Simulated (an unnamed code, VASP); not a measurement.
Zn12O12: results and run times by method

The system is a slab of composition Zn12O12. A run at the HSE06 level (24 atoms, 3×4×1 k mesh) needed 15 s in the unnamed code, on one NVIDIA GB200 GPU and 8 threads of an Arm Neoverse V2.

Cell: 24 atoms, edges of 5.215, 3.230 and 27.918 Å, angles of 90°. Single points with forces, populations and analysis of states, run with the unnamed code. Settings: a 3×4×1 k mesh; no spin polarisation. Each one ran with one NVIDIA GB200 GPU and 8 threads of an Arm Neoverse V2.

Method  Basis        Gap (eV)  Largest force (eV/Å)  Wall time
r²SCAN  PAW, 500 eV  1.14      0.120                 2.5 s
HSE06   PAW, 420 eV  2.38      0.262                 15 s

No cost ratio is given, since the runs differ in settings.

The cell is the same as above. Single points with forces and stress, computed with VASP 6.6.1. Settings: no spin polarisation.

Method  Basis                k mesh  Gap (eV)  Largest force (eV/Å)  Hardware
PBEsol  PAW (O, Zn), 520 eV  4×6×1   0.72      0.102                 1 MPI rank, Intel Xeon
r²SCAN  PAW (O, Zn), 580 eV  3×4×1   1.13      0.172                 1 MPI rank, AMD EPYC (Zen 5)

Another structure of this composition, at the start: 24 atoms, edges of 5.196, 5.586 and 22.063 Å, angles of 90°. Relaxation of the atoms, computed with the unnamed code. Settings: plane waves to 500 eV with PAW (an earlier set); a 4×4×1 k mesh; no spin polarisation. r²SCAN+rVV10 took 2.4 min on 4 threads of an Intel Xeon 6975P-C (Granite Rapids). Result: gap 1.64 eV.

The HSE06 run was launched with:
    dft run in.yaml --threads 8 --pin off --max-ram 118750MiB --runs-dir r --events-out ev --progress --plain --backend cuda --devices 0, --max-vram 170GiB

Times are wall-clock times, each measured once on a shared host, where other jobs can slow it. Other jobs may have used the GPU too. The times of the unnamed code are those of a development build of December 2026. Gaps lie between the cell's highest filled and lowest empty level on the k mesh. Results belong to these settings; their convergence is not shown here.
